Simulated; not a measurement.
# The cost of calculations on BHBrCl2F

BHBrCl2F has 6 atoms, and is taken here as neutral and with spin multiplicity 1. A geometry optimisation at the PBE0-D4/def2-SVP level (101 basis functions) took 19 s, on 2 threads of an Intel Xeon 6975P-C (Granite Rapids).

Neighbour distances at the start: B–Cl 1.74 Å, B–F 1.32 Å, Br–H 1.50 Å. No bond of normal length joins BCl2F and HBr, which come within 2.12 Å. Geometry optimisation, computed with an electronic-structure code. Settings: def2-SVP (101 functions). PBE0-D4 took 19 s on 2 threads of an Intel Xeon 6975P-C (Granite Rapids). Result: energy −3618.57669 hartree, dipole 0.67 D.

Neighbour distances at the start: B–Cl 1.74 to 1.83 Å, B–F 1.31 Å, Br–H 1.50 Å. No bond of normal length joins BCl2F and HBr, which come within 2.57 Å. Geometry optimisation, run with an electronic-structure code. Settings: def2-SVP (101 functions). r²SCAN-D4 took 25 s on 4 threads of an Arm Neoverse V2. Result: energy −3619.17980 hartree, dipole 0.97 D.

The PBE0-D4 run was launched with `dft run input.yaml --threads 2 --pin off --max-ram 3072MiB --backend cpu --events-out ev --progress --plain --runs-dir out`.

Each time is the wall time of a single run on a shared host, where other jobs can slow it. The times of the program are those of a development build of December 2026. Unless noted, its times include a search for a lower state from other starts. The results hold for the settings shown, and need not be converged.
